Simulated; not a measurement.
C2H10NPSi at 2 levels of theory: results, times and hardware

C2H10NPSi (SMILES C[Si](C)(N)P) has 15 atoms, and is taken here as neutral and with spin multiplicity 3, which need not be its ground state. A run at the PBE0/def2-SVPD level (188 basis functions) finished in 1.8 min, on 2 threads of an Intel Xeon at 2.7 GHz.

Neighbour distances include: Si–P 2.29 Å, Si–N 1.75 Å, Si–C 1.89 to 1.90 Å, P–H 1.44 Å. Single point, computed with an electronic-structure code. Settings: def2-SVPD (188 functions); unrestricted. PBE0 took 1.8 min on 2 threads of an Intel Xeon at 2.7 GHz. Result: energy −766.98280 hartree.

Another geometry was used too. Neighbour distances include: Si–P 2.26 Å, Si–N 1.73 Å, Si–C 1.90 to 1.92 Å, P–H 1.38 Å. Single point, computed with an electronic-structure code. Settings: def2-SVP (128 functions); unrestricted; no search from other starts. r²SCAN-D4 took 6.0 s on 2 threads of an Intel Xeon at 2.7 GHz. Result: energy −767.23361 hartree.

The PBE0/def2-SVPD run was launched with:
    dft run input.yaml --threads 2 --pin off --max-ram 4350MiB --events-out events.jsonl --progress --plain --runs-dir runs

Times are wall-clock times, each measured once on a shared host, where other jobs can slow it. The times of the program are those of a development build of December 2026. Unless noted, its times include a search for a lower state from other starts. The results hold for the settings shown, and need not be converged.
